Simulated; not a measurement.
# The cost of calculations on In16Al16N32

The system is an interface cell of composition In16Al16N32. A run at the HSE06 level (64 atoms, 3×4×1 k mesh) took 60 s, on one NVIDIA GB200 GPU and 8 threads of an Arm Neoverse V2.

Cell: 64 atoms, edges of 5.661, 3.537 and 44.574 Å, angles of 90°. Single point with forces, populations and analysis of states, computed with an electronic-structure code. Settings: plane waves to 420 eV with PAW; a 3×4×1 k mesh; no spin polarisation. HSE06 took 60 s on one NVIDIA GB200 GPU and 8 threads of an Arm Neoverse V2. Result: gap 1.11 eV, largest force 0.189 eV/Å.

Another structure of this composition, at the start: 64 atoms, edges of 5.661, 3.537 and 43.879 Å, angles of 90°. Relaxation of the atoms and part of the cell, run with an electronic-structure code. Further output: populations. Settings: plane waves to 420 eV with PAW; a 4×6×1 k mesh; no spin polarisation. PBEsol took 15 s on one NVIDIA GB200 GPU and 8 threads of an Arm Neoverse V2. Result: gap 0.27 eV.

The HSE06 run was launched with `dft run in.yaml --threads 8 --pin off --max-ram 118750MiB --runs-dir r --events-out ev --progress --plain --backend cuda --devices 0, --max-vram 170GiB`.

Times are wall-clock times, each measured once on a host shared with other jobs, which makes it rough. Other jobs may have used the GPU too. The program was a development build of December 2026, and later builds may differ in speed. Gaps lie between the cell's highest filled and lowest empty level on the k mesh. The results hold for the settings shown, and need not be converged.
